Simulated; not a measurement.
# What PBEsol and r²SCAN cost for Ti23AlO47

The system is a supercell of composition Ti23AlO47 with a charge of +2 per cell. A run at the r²SCAN level (71 atoms, 1×1×1 shifted k mesh) needed 7.6 s, on one NVIDIA GB200 GPU and 8 threads of an Arm Neoverse V2. Every run below took under a minute.

Cell: 71 atoms, edges of 9.183, 9.183 and 8.817 Å, angles of 90°, 10.47 Å³ per atom. Single point with forces, populations and analysis of states, run with an electronic-structure code. Settings: plane waves to 500 eV with PAW; a 1×1×1 shifted k mesh; spin-polarised; symmetry off. r²SCAN took 7.6 s on one NVIDIA GB200 GPU and 8 threads of an Arm Neoverse V2. Result: gap 0.12 eV, largest force 0.236 eV/Å, net moment 1.00 μB.

Starting cell: 71 atoms, edges of 9.183, 9.183 and 8.817 Å, angles of 90°, 10.47 Å³ per atom. Its atoms' positions may differ from those above. Relaxation of the atoms, computed with an electronic-structure code. Further output: populations. Settings: plane waves to 420 eV with PAW; a 1×1×1 shifted k mesh; spin-polarised; symmetry off. PBEsol took 10 s on one NVIDIA GB200 GPU and 8 threads of an Arm Neoverse V2. Result: gap 0.07 eV, net moment 0.95 μB.

The r²SCAN run was launched with `dft run in.yaml --threads 8 --pin off --max-ram 118750MiB --runs-dir r --events-out ev --progress --plain --backend cuda --devices 0, --max-vram 170GiB`.

Each time is the wall time of a single run on a shared host, where other jobs can slow it. Other jobs may have used the GPU too. The program was a development build of December 2026, and later builds may differ in speed. With spin, its times can include a search for a lower state. Gaps lie between the cell's highest filled and lowest empty level on the k mesh. The 1×1×1 mesh is coarse, and a denser one would cost more. Some runs may not have reached the lowest state. Results belong to these settings; their convergence is not shown here.
